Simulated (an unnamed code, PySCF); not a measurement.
# What r²SCAN cost for C3H10OSSi

C3H10OSSi (SMILES CSC(C)O[SiH3]) has 16 atoms, and is taken here as neutral and with spin multiplicity 1.

Neighbour distances include: C–S 1.82 to 1.84 Å, Si–O 1.63 Å, C–O 1.37 Å, C–C 1.52 Å. Single points, run with the unnamed code. Each one ran with 4 threads of an Arm Neoverse V1.

| Method | Basis | Energy (hartree) | Wall time | Notes |
| --- | --- | --- | --- | --- |
| r²SCAN-D4 | def2-SVP (142 functions) | −882.73289 | 2.1 s | no search from other starts |
| HF | STO-3G (48 functions) | −870.68234 | 0.20 s |  |

No cost ratio is given, since the runs differ in settings.

Neighbour distances include: C–S 1.82 to 1.84 Å, Si–O 1.63 Å, C–O 1.37 Å, C–C 1.52 Å. TDDFT calculation with polarisability and fields on a grid, run with PySCF 2.14.0 (with in-house routines). Settings: def2-SVPD (214 functions); density fitting; PBE0 (6 singlets and 2 triplets). Result: lowest singlet excitation 5.49 eV, HOMO–LUMO gap 6.70 eV.

The r²SCAN-D4/def2-SVP run was launched with `dft run input.yaml --threads 4 --pin off --max-ram 7830MiB --events-out events.jsonl --progress --plain --runs-dir runs`.

Times are wall-clock times, each measured once on a host shared with other jobs, which makes it rough. The times of the unnamed code are those of a development build of December 2026. Unless noted, its times include a search for a lower state from other starts. Results belong to these settings; their convergence is not shown here.
